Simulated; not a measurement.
# C18H14O6S5: results and run times by method

C18H14O6S5 has 43 atoms, and is taken here with a charge of −1 and with spin multiplicity 2. A run at the B3LYP-D3(BJ)/def2-TZVP level (1013 basis functions) finished in 26 s, on one NVIDIA H100 GPU and 2 threads of an AMD EPYC 7R13 (Zen 3). Every run below took under a minute.

Neighbour distances include: C–S 1.75 to 1.76 Å, C–O 1.36 to 1.43 Å, C–C 1.39 to 1.52 Å, S–H 1.37 Å. Single points, computed with an electronic-structure code. Settings: def2-TZVP (1013 functions); unrestricted; no search from other starts; density fitting. Each run used one NVIDIA H100 GPU and 2 threads of an AMD EPYC 7R13 (Zen 3).

| Method | Energy (hartree) | Wall time | Notes |
| --- | --- | --- | --- |
| PBE-D4 | −3135.01137 | 17 s | started from an earlier run |
| B97M-V | −3136.50010 | 25 s | started from an earlier run |
| B3LYP-D3(BJ) | −3137.25909 | 26 s | also forces |
| PBE0-D4 | −3135.18415 | 27 s |  |

No ratio to PBE-D4 is drawn for B97M-V, B3LYP-D3(BJ) or PBE0-D4, because of different settings or a start from an earlier run. The highest filled level lies above zero in at least one run, where the extra charge is then held only by the finite basis.

The B3LYP-D3(BJ) run was launched with `dft run in.yaml --threads 2 --pin off --events-out ev --progress --plain --max-ram 32768MiB --backend cuda --devices 0, --max-vram 18GiB`.

Times are wall-clock times, each measured once on a host shared with other jobs, which makes it rough. Other jobs may have used the GPU too. The program was a development build of December 2026, and later builds may differ in speed. The results hold for the settings shown, and need not be converged.
